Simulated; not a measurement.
# Timings for C26H26O4Si2: PBE and PBE0

C26H26O4Si2 has 58 atoms, and is taken here with a charge of −1 and with spin multiplicity 2. A run at the PBE0-D4/def2-TZVP level (1160 basis functions) finished in 34 s, on one NVIDIA H100 GPU and 2 threads of an AMD EPYC 7R13 (Zen 3). Every run below took under a minute.

Neighbour distances: Si–C 1.85 to 1.89 Å, C–O 1.36 to 1.38 Å, C–C 1.24 to 1.43 Å, C–H 1.09 to 1.11 Å. Single points, run with an electronic-structure code. Settings: def2-TZVP (1160 functions); unrestricted; no search from other starts; density fitting. Hardware for each run: one NVIDIA H100 GPU and 2 threads of an AMD EPYC 7R13 (Zen 3).

| Method | Energy (hartree) | Wall time | Notes |
| --- | --- | --- | --- |
| PBE-D4 | −1884.95460 | 20 s | started from an earlier run |
| PBE0-D4 | −1885.06652 | 34 s |  |

No cost ratio is given, since the runs differ in settings. The highest filled level lies above zero in at least one run, where the extra charge is then held only by the finite basis.

The PBE0-D4 run was launched with `dft run in.yaml --threads 2 --pin off --events-out ev --progress --plain --max-ram 32768MiB --backend cuda --devices 0, --max-vram 18GiB`.

Times are wall-clock times, each measured once on a shared host, where other jobs can slow it. Other jobs may have used the GPU too. The times of the program are those of a development build of December 2026. The results hold for the settings shown, and need not be converged.
